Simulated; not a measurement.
# Timings for C4H4Mg: HF and r²SCAN

C4H4Mg has 9 atoms, and is taken here as neutral and with spin multiplicity 1. A run at the r²SCAN-D4/def2-SVP level (94 basis functions) needed 6.3 s, on 1 thread of an Intel Xeon at 2.5 GHz (Skylake/Cascade Lake). Every run below took under ten seconds.

Neighbour distances: Mg–C 2.07 to 2.71 Å, C–C 1.20 to 1.42 Å, Mg–H 1.65 Å, C–H 1.05 to 1.10 Å. Single points, run with an electronic-structure code. Hardware for each run: 1 thread of an Intel Xeon at 2.5 GHz (Skylake/Cascade Lake).

| Method | Basis | Energy (hartree) | Wall time | Notes |
| --- | --- | --- | --- | --- |
| r²SCAN-D4 | def2-SVP (94 functions) | −354.46116 | 6.3 s | no search from other starts |
| HF | STO-3G (33 functions) | −348.88888 | 0.97 s |  |

No cost ratio is given, since the runs differ in settings.

The r²SCAN-D4/def2-SVP run was launched with `dft run input.yaml --threads 1 --pin off --max-ram 2610MiB --events-out events.jsonl --progress --plain --runs-dir runs`.

Each time is the wall time of a single run on a shared host, where other jobs can slow it. The times of the program are those of a development build of December 2026. Unless noted, its times include a search for a lower state from other starts. Results belong to these settings; their convergence is not shown here.
